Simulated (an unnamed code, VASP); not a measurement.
# W16SiS36: results and run times by method

The system is a supercell of composition W16SiS36 with a charge of −4 per cell. A run at the PBE0 level (53 atoms, 1×1×1 k mesh) took 10 min in VASP, on one NVIDIA H100 GPU and 4 MPI ranks on an AMD EPYC 7R13 (Zen 3).

Cell: 53 atoms, edges of 9.381, 9.381 and 12.165 Å, angles of 90°, 90° and 120°, 17.49 Å³ per atom. Single points with forces and stress, computed with VASP 6.6.1. Settings: plane waves to 400 eV with PAW (S, Si, W_sv); a 1×1×1 k mesh; no spin polarisation.
- PBE (also fields on a grid): 5.7 min with 1 MPI rank on an Intel Xeon (Emerald Rapids); largest force 0.034 eV/Å
- PBE0 (PRECFOCK = Fast): 10 min on one NVIDIA H100 GPU and 4 MPI ranks on an AMD EPYC 7R13 (Zen 3); largest force 0.550 eV/Å

No cost ratio is given, since the runs differ in hardware and settings. The time of PBE0 includes a first step with PBE, which took 3.4 min. A busy host probably lengthened the run of PBE0.

Cell: 53 atoms, edges of 9.381, 9.381 and 12.165 Å, angles of 90°, 90° and 120°, 17.49 Å³ per atom. Its atoms' positions may differ from those above. Single points with forces, run with the unnamed code. Settings: no spin polarisation. Hardware for each run: one NVIDIA H100 GPU and 2 threads of an AMD EPYC 7R13 (Zen 3).
- PBE (plane waves to 420 eV with PAW (an earlier set); 2×2×2 shifted mesh): gap 0.13 eV, largest force 0.730 eV/Å
- r²SCAN (plane waves to 500 eV with PAW (an earlier set); 1×1×1 shifted mesh): gap 0.26 eV, largest force 0.328 eV/Å

Each step of the PBE0 run was launched with `mpirun -np 4 vasp_gam > vasp.out`.

Each time is the wall time of a single run on a shared host, where other jobs can slow it. Other jobs may have used the GPU too. Gaps lie between the cell's highest filled and lowest empty level on the k mesh. The 1×1×1 mesh is coarse, and a denser one would cost more. The results hold for the settings shown, and need not be converged.
